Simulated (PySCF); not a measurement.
# C6H8N2S: results and run times by method

C6H8N2S (SMILES Cc1nsnc1C1CC1) has 17 atoms, and is taken here as neutral and with spin multiplicity 1. An NMR calculation at the PBE0/pcSseg-1 level (200 basis functions) took 33 s in PySCF, on 1 thread of an Arm Neoverse V1. Every run below took under a minute.

Neighbour distances: N–S 1.62 Å, C–N 1.31 to 1.32 Å, C–C 1.43 to 1.51 Å, C–H 1.08 to 1.09 Å. NMR calculations with field gradients, run with PySCF 2.14.0 (with in-house routines). Settings: density fitting.
- PBE (MINI, 57 functions; also a triplet excitation): 14 s on 1 thread of an Intel Xeon Platinum 8488C (Sapphire Rapids); mean C shielding 172.0 ppm, mean H shielding 28.37 ppm, HOMO–LUMO gap 3.87 eV
- PBE0 (pcSseg-1, 200 functions): 33 s on 1 thread of an Arm Neoverse V1; mean C shielding 121.8 ppm, mean H shielding 29.77 ppm, HOMO–LUMO gap 5.90 eV
- mPW1PW91 (pcSseg-1, 200 functions): 38 s on 1 thread of an Intel Xeon Platinum 8488C (Sapphire Rapids); mean C shielding 120.8 ppm, mean H shielding 29.82 ppm, HOMO–LUMO gap 5.90 eV

No ratio to PBE/MINI is drawn for PBE0/pcSseg-1 or mPW1PW91/pcSseg-1, since the runs differ in hardware or settings.

Times are wall-clock times, each measured once on a shared host, where other jobs can slow it. The results hold for the settings shown, and need not be converged.
